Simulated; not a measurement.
# Ta5Ge3 at 2 levels of theory: results, times and hardware

The system is a crystal of composition Ta5Ge3. A relaxation of cell and atoms at the r²SCAN level (16 atoms, 8×8×8 k mesh) took 25 min, on 1 thread of an Arm Neoverse V2.

Starting cell: 16 atoms, space group I4/mcm, edges of 7.623 Å, angles of 128.4°, 128.4° and 76°, 16.53 Å³ per atom. Relaxations of cell and atoms, computed with an electronic-structure code. Settings: an 8×8×8 k mesh; no spin polarisation.

| Method | Basis | Relaxed volume (Å³/atom) | Gap (eV) | Wall time | Hardware |
| --- | --- | --- | --- | --- | --- |
| PBE | PAW, 420 eV | 16.80 | none | 4.5 min | 4 threads, Intel Xeon Platinum 8259CL (Cascade Lake) |
| r²SCAN | PAW, 500 eV | 16.50 | none | 25 min | 1 thread, Arm Neoverse V2 |

No cost ratio is given, since the runs differ in hardware and settings.

The r²SCAN run was launched with `dft run input.yaml --threads 1 --pin off --max-ram 3072MiB --backend cpu --events-out ev --progress --plain --runs-dir out`.

Each time is the wall time of a single run on a shared host, where other jobs can slow it. The program was a development build of December 2026, and later builds may differ in speed. Results belong to these settings; their convergence is not shown here.
